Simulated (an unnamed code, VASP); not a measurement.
The cost of calculations on Se

The system is a periodic cell of composition Se. A run at the HSE06 level (1 atom, 1×1×1 k mesh) finished in 17 s in the unnamed code, on 4 threads of an Arm Neoverse V1.

Cell: 1 atom, edges of 14.000, 14.400 and 14.800 Å, angles of 90°. Single points, computed with the unnamed code. Settings: a 1×1×1 k mesh; spin-polarised; symmetry off. Hardware for each run: 4 threads of an Arm Neoverse V1.

Method  Basis                      Gap (eV)  Net moment (μB)  Wall time
BLYP    PAW (another set), 420 eV  0.12      2.00             2.1 min
PBE     PAW (another set), 420 eV  0.33      2.00             61 s
r²SCAN  PAW (another set), 500 eV  1.07      2.00             13 min
HSE06   PAW (another set), 420 eV  1.88      2.00             17 s
PBE0    PAW (another set), 420 eV  2.66      2.00             16 s

No ratio to PBE is drawn for r²SCAN, HSE06 or PBE0, because of different settings or searches for a lower state. From PBE to HSE06 the gap goes from 0.33 to 1.88 eV.

The cell is the same as above. Single points with populations, run with VASP 6.6.1. Settings: a 1×1×1 k mesh; spin-polarised; symmetry off.

Method  Basis             Gap (eV)  Net moment (μB)  Hardware                                         Notes
PBE     PAW (Se), 520 eV  none      0.00             1 MPI rank, Intel Xeon 6975P-C (Granite Rapids)
r²SCAN  PAW (Se), 440 eV  1.08      2.00             1 MPI rank, Intel Xeon                           also fields on a grid
PBE0    PAW (Se), 520 eV  2.68      2.00             1 MPI rank, AMD EPYC 7R13 (Zen 3)                also fields on a grid

PBE0 gives a gap of 2.68 eV where PBE gives none.

The HSE06 run was launched with:
    dft run input.yaml --threads 4 --pin off --max-ram 10240MiB --backend cpu --events-out ev --progress --plain --runs-dir out

Each time is the wall time of a single run on a shared host, where other jobs can slow it. The times of the unnamed code are those of a development build of December 2026. With spin, its times can include a search for a lower state. Gaps lie between the cell's highest filled and lowest empty level on the k mesh. Results belong to these settings; their convergence is not shown here.
